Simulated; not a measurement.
What PBE and CCSD(T) cost for C2H4OSi

C2H4OSi has 8 atoms, and is taken here as neutral and with spin multiplicity 1. A run at the CCSD(T)/def2-TZVPP level (191 basis functions) finished in 41 s, on 2 threads of an Arm Neoverse V2. Every run below took under a minute.

Neighbour distances include: Si–O 1.52 Å, Si–C 1.83 Å, C–C 1.33 Å, Si–H 1.49 Å. Single points, computed with an electronic-structure code. Settings: def2-TZVPP (191 functions). Hardware for each run: 2 threads of an Arm Neoverse V2.

Method     Energy (hartree)  Correlation energy (hartree)  HOMO–LUMO gap (eV)  Wall time  Notes
PBE-D4     −443.06187        –                             –                   1.6 s
r²SCAN-D4  −443.27907        –                             –                   3.3 s
B3LYP-D4   −443.42627        –                             –                   2.6 s
PBE0-D4    −443.09025        –                             5.71                2.2 s
ωB97M-V    −443.31108        –                             –                   6.5 s
CCSD(T)    −442.64220        −0.72729                      –                   41 s       8 frozen orbitals

On like hardware and at like settings, r²SCAN-D4 took about 2.0 times as long as PBE-D4, ωB97M-V about 4.1 times and CCSD(T) about 25 times.

The CCSD(T) run was launched with:
    dft run in.yaml --threads 2 --pin off --events-out ev --progress --plain --max-ram 4352MiB

Each time is the wall time of a single run on a shared host, where other jobs can slow it. The times of the program are those of a development build of December 2026. Unless noted, its times include a search for a lower state from other starts. Results belong to these settings; their convergence is not shown here.
